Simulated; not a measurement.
# How long does PBE-QIDH take for C2H8SSi?

C2H8SSi has 12 atoms, and is taken here with a charge of −1 and with spin multiplicity 2. A run at the PBE-QIDH/aug-cc-pVDZ level (172 basis functions) took 24 s, on 4 threads of an Arm Neoverse V2. Every run below took under a minute.

Neighbour distances include: C–S 1.81 Å, Si–C 1.87 to 1.88 Å, S–H 1.34 Å, Si–H 1.49 Å. Single points, run with an electronic-structure code. Settings: unrestricted. Hardware for each run: 4 threads of an Arm Neoverse V2.
- B97 (def2-TZVPP, 258 functions): 23 s; energy −768.58734 hartree
- PBE-QIDH (aug-cc-pVDZ, 172 functions; 12 frozen orbitals): 24 s; energy −768.12412 hartree

No ratio is drawn from the two times, since the runs differ in settings.

The PBE-QIDH/aug-cc-pVDZ run was launched with `dft run in.yaml --threads 4 --pin off --events-out ev --progress --plain --max-ram 10444MiB`.

Each time is the wall time of a single run on a host shared with other jobs, which makes it rough. The program was a development build of December 2026, and later builds may differ in speed. Unless noted, its times include a search for a lower state from other starts. The results hold for the settings shown, and need not be converged.
